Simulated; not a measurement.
Timings for Si3S6: PBE, RPA@PBE and more

Si3S6 has 9 atoms, and is taken here with a charge of −1 and with spin multiplicity 2. A run at the RPA@PBE/def2-SVPD level (234 basis functions) finished in 12 s, on 4 threads of an Intel Xeon Platinum 8488C (Sapphire Rapids), building on an earlier run.

Neighbour distances: Si–S 1.99 to 2.37 Å. Single points, run with an electronic-structure code. Settings: unrestricted; no search from other starts. Each run used 4 threads of an Intel Xeon Platinum 8488C (Sapphire Rapids).

Method     Basis                       Energy (hartree)  Correlation energy (hartree)  Wall time  Notes
PBE-D4     def2-SVPD (234 functions)   −3255.62926       –                             6.0 s      started from an earlier run
r²SCAN-D4  def2-TZVPD (405 functions)  −3257.92786       –                             28 s       started from an earlier run
HF         6-31G (117 functions)       −3251.80261       –                             2.3 s
B3LYP-D4   6-31G (117 functions)       −3257.74707       –                             3.8 s
PBE0-D4    def2-SVPD (234 functions)   −3255.89203       –                             12 s       started from an earlier run
MP2        def2-SVPD (234 functions)   −3252.44062       −1.09355                      11 s       45 frozen orbitals; started from an earlier run
RPA@PBE    def2-SVPD (234 functions)   −3253.01083       −1.76929                      12 s       45 frozen orbitals; started from an earlier run

At the same numerical settings on the same kind of machine, B3LYP-D4/6-31G took about 1.6 times as long as HF/6-31G. No ratio to HF/6-31G is drawn for PBE0-D4/def2-SVPD, MP2/def2-SVPD or RPA@PBE/def2-SVPD, since the runs differ in settings.

The RPA@PBE/def2-SVPD run was launched with:
    dft run in.yaml --threads 4 --pin off --events-out ev --progress --plain --max-ram 6963MiB

Each time is the wall time of a single run on a host shared with other jobs, which makes it rough. The program was a development build of December 2026, and later builds may differ in speed. Results belong to these settings; their convergence is not shown here.
